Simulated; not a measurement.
CH4SeSi2: results and run times by method

CH4SeSi2 has 8 atoms, and is taken here as neutral and with spin multiplicity 1. A run at the CCSD(T)/def2-SVP level (102 basis functions) took 12 s, on 1 thread of an Intel Xeon Platinum 8375C (Ice Lake). Every run below took under a minute.

Neighbour distances: Si–Se 2.20 to 2.48 Å, Si–C 1.94 Å, Si–H 1.70 to 1.73 Å, C–H 1.10 Å. Single points, computed with an electronic-structure code. Hardware for each run: 1 thread of an Intel Xeon Platinum 8375C (Ice Lake).

Method   Basis                       Energy (hartree)  Correlation energy (hartree)  HOMO–LUMO gap (eV)  Dipole (D)  Wall time  Notes
PBE0     def2-TZVPD (216 functions)  −3020.50024       –                             3.35                1.39        15 s       also forces
MP2      def2-TZVPP (219 functions)  −3018.58454       −0.67079                      –                   –           13 s       20 frozen orbitals
CCSD(T)  def2-SVP (102 functions)    −3017.99235       −0.62366                      –                   –           12 s       20 frozen orbitals

No ratio to PBE0/def2-TZVPD is drawn for MP2/def2-TZVPP or CCSD(T)/def2-SVP, since the runs differ in settings.

The CCSD(T)/def2-SVP run was launched with:
    dft run input.yaml --threads 1 --pin off --max-ram 2610MiB --events-out events.jsonl --progress --plain --runs-dir runs

Each time is the wall time of a single run on a shared host, where other jobs can slow it. The times of the program are those of a development build of December 2026. Unless noted, its times include a search for a lower state from other starts. The results hold for the settings shown, and need not be converged.
